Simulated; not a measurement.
Timings for BSi2: PBE, CCSD(T) and more

BSi2 has 3 atoms, and is taken here with a charge of +1 and with spin multiplicity 1. A run at the CCSD(T)/def2-TZVPP level (115 basis functions) took 4.0 s, on 4 threads of an Arm Neoverse V1, building on an earlier run. Every run below took under ten seconds.

Neighbour distances: Si–Si 2.39 Å, B–Si 1.84 Å. Single points, run with an electronic-structure code. Each one ran with 4 threads of an Arm Neoverse V1.

Method     Basis                       Energy (hartree)  Correlation energy (hartree)  HOMO–LUMO gap (eV)  Wall time  Notes
PBE-D4     def2-TZVP (105 functions)   −603.05928        –                             0.44                0.50 s     no search from other starts; started from an earlier run
r²SCAN-D4  def2-TZVP (105 functions)   −603.30349        –                             0.56                1.1 s      no search from other starts; started from an earlier run
PBE0-D4    def2-TZVP (105 functions)   −603.09462        –                             2.00                0.55 s
CCSD(T)    def2-TZVPP (115 functions)  −602.42232        −0.34912                      –                   4.0 s      11 frozen orbitals; no search from other starts; started from an earlier run

No ratio to PBE-D4/def2-TZVP is drawn for r²SCAN-D4/def2-TZVP, PBE0-D4/def2-TZVP or CCSD(T)/def2-TZVPP, because of different settings or a start from an earlier run.

The CCSD(T)/def2-TZVPP run was launched with:
    dft run in.yaml --threads 4 --pin off --events-out ev --progress --plain --max-ram 3916MiB

Times are wall-clock times, each measured once on a shared host, where other jobs can slow it. The program was a development build of December 2026, and later builds may differ in speed. Unless noted, its times include a search for a lower state from other starts. Results belong to these settings; their convergence is not shown here.
